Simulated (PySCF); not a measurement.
# The cost of calculations on C2H8OSSi

C2H8OSSi (SMILES CCS(=O)[SiH3]) has 13 atoms, and is taken here as neutral and with spin multiplicity 1. An NMR calculation at the PBE0/pcSseg-1 level (139 basis functions) needed 11 s in PySCF, on 1 thread of an Intel Xeon Platinum 8488C (Sapphire Rapids). Every run below took under a minute.

Neighbour distances include: Si–S 2.24 Å, S–O 1.48 Å, C–S 1.86 Å, C–C 1.51 Å. NMR calculations, computed with PySCF 2.14.0 (with in-house routines). Settings: pcSseg-1 (139 functions); density fitting. Each run used 1 thread of an Intel Xeon Platinum 8488C (Sapphire Rapids).

| Method | Mean C shielding (ppm) | Mean H shielding (ppm) | HOMO–LUMO gap (eV) | Wall time |
| --- | --- | --- | --- | --- |
| BHandHLYP | 159.3 | 29.05 | 7.98 | 11 s |
| LC-ωPBE | 164.9 | 28.92 | 10.55 | 20 s |
| PBE0 | 159.0 | 28.80 | 5.84 | 11 s |

Times are wall-clock times, each measured once on a host shared with other jobs, which makes it rough. The results hold for the settings shown, and need not be converged.
